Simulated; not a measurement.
The cost of calculations on BGeBrF2

BGeBrF2 has 5 atoms, and is taken here as neutral and with spin multiplicity 1. A run at the r²SCAN-D4/def2-SVP level (106 basis functions) took 1.4 s, on 2 threads of an Intel Xeon at 2.7 GHz.

Neighbour distances: Ge–Br 2.37 Å, Ge–F 1.84 Å, B–F 1.25 Å. No bond of normal length joins BF and GeBrF, which come within 2.68 Å. Single points, computed with an electronic-structure code. Hardware for each run: 2 threads of an Intel Xeon at 2.7 GHz.

Method     Basis                     Energy (hartree)  Wall time  Notes
r²SCAN-D4  def2-SVP (106 functions)  −4874.86822       1.4 s      no search from other starts
HF         STO-3G (51 functions)     −4816.83806       0.68 s

No ratio is drawn from the two times, since the runs differ in settings.

The r²SCAN-D4/def2-SVP run was launched with:
    dft run input.yaml --threads 2 --pin off --max-ram 4350MiB --events-out events.jsonl --progress --plain --runs-dir runs

Times are wall-clock times, each measured once on a shared host, where other jobs can slow it. The program was a development build of December 2026, and later builds may differ in speed. Unless noted, its times include a search for a lower state from other starts. The results hold for the settings shown, and need not be converged.
